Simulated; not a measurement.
# What HF and r²SCAN cost for C2H2FIn

C2H2FIn has 6 atoms, and is taken here as neutral and with spin multiplicity 1. A run at the r²SCAN-D4/def2-SVP level (78 basis functions) needed 6.0 s, on 1 thread of an Intel Xeon at 2.5 GHz (Skylake/Cascade Lake). Every run below took under ten seconds.

Neighbour distances: In–F 1.69 Å, In–C 1.62 to 1.64 Å, In–H 1.40 Å. Single points, computed with an electronic-structure code. Each one ran with 1 thread of an Intel Xeon at 2.5 GHz (Skylake/Cascade Lake).
- r²SCAN-D4 (def2-SVP, 78 functions; no search from other starts; core potential): 6.0 s; energy −366.22211 hartree
- HF (STO-3G, 44 functions): 5.5 s; energy −5855.95006 hartree

No ratio is drawn from the two times, since the runs differ in settings.

The r²SCAN-D4/def2-SVP run was launched with `dft run input.yaml --threads 1 --pin off --max-ram 2610MiB --events-out events.jsonl --progress --plain --runs-dir runs`.

Each time is the wall time of a single run on a shared host, where other jobs can slow it. The times of the program are those of a development build of December 2026. Unless noted, its times include a search for a lower state from other starts. Results belong to these settings; their convergence is not shown here.
